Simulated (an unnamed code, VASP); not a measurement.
# NiSnF6: results and run times by method

The system is a crystal of composition NiSnF6. A run at the r²SCAN+U level (8 atoms, 4×4×4 shifted k mesh) finished in 15 min in VASP, with 1 MPI rank on an Intel Xeon Platinum 8375C (Ice Lake).

Starting cell: 8 atoms, space group R-3, edges of 5.553 Å, angles of 56.1°, 13.77 Å³ per atom. Relaxation of cell and atoms, computed with the unnamed code. Further output: populations. Settings: plane waves to 420 eV with PAW; a 6×6×6 k mesh; spin-polarised; PBE. Result: relaxed volume 14.02 Å³/atom, gap 1.39 eV, net moment 2.00 μB.

Another cell: 8 atoms, space group R-3, edges of 5.421 Å, angles of 56.2°, 12.85 Å³ per atom. Single point with forces, stress, populations and fields on a grid, run with VASP 6.6.1. Settings: plane waves to 660 eV with PAW (F, Ni, Sn_d); a 4×4×4 shifted k mesh; spin-polarised. r²SCAN+U (U = 1.19 eV on Ni) took 15 min with 1 MPI rank on an Intel Xeon Platinum 8375C (Ice Lake). Result: gap 3.37 eV, pressure −2.8 GPa, largest force 1.887 eV/Å, net moment 2.00 μB.

The forces show that the atoms are well away from equilibrium. The time of r²SCAN+U includes a first step with PBE, which took 4.3 min.

Each step of the r²SCAN+U run was launched with `mpirun -np 1 vasp_std > vasp.out`.

Times are wall-clock times, each measured once on a shared host, where other jobs can slow it. The unnamed code was a development build of December 2026. Gaps are read on the k mesh, which can miss the band edges. The results hold for the settings shown, and need not be converged.
